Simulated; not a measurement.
# What LDA and B3LYP cost for C5H5Tl

C5H5Tl (SMILES [Tl+].c1cc[cH-]c1) has 11 atoms, and is taken here as neutral and with spin multiplicity 1. A geometry optimisation at the B3LYP-D4/def2-TZVPP level (275 basis functions) took 81 s, on 4 threads of an Arm Neoverse N1. Every run below took under five minutes.

Neighbour distances at the start: C–C 1.43 Å, C–H 1.10 Å. No bond of normal length joins Tl and C5H5, which come within 2.78 Å. Geometry optimisations, computed with an electronic-structure code. Settings: core potential.

| Method | Basis | Energy (hartree) | Dipole (D) | Wall time | Hardware |
| --- | --- | --- | --- | --- | --- |
| LDA | def2-SVP (121 functions) | −363.90756 | 1.52 | 6.3 s | 4 threads, Arm Neoverse V1 |
| r²SCAN-D4 | def2-TZVPP (275 functions) | −366.11564 | 2.07 | 90 s | 4 threads, Arm Neoverse N1 |
| HF | def2-SVP (121 functions) | −363.62435 | 2.77 | 12 s | 4 threads, Arm Neoverse V1 |
| B3LYP-D4 | def2-TZVPP (275 functions) | −366.23237 | 2.64 | 81 s | 4 threads, Arm Neoverse N1 |
| PBE0-D4 | def2-TZVPP (275 functions) | −365.92160 | 2.35 | 64 s | 4 threads, Intel Xeon Platinum 8259CL (Cascade Lake) |

No ratio to LDA/def2-SVP is drawn for r²SCAN-D4/def2-TZVPP, B3LYP-D4/def2-TZVPP or PBE0-D4/def2-TZVPP, since the runs differ in hardware and settings.

The B3LYP-D4/def2-TZVPP run was launched with `dft run input.yaml --threads 4 --pin off --max-ram 10240MiB --backend cpu --events-out ev --progress --plain --runs-dir out`.

Times are wall-clock times, each measured once on a host shared with other jobs, which makes it rough. The program was a development build of December 2026, and later builds may differ in speed. Unless noted, its times include a search for a lower state from other starts. Results belong to these settings; their convergence is not shown here.
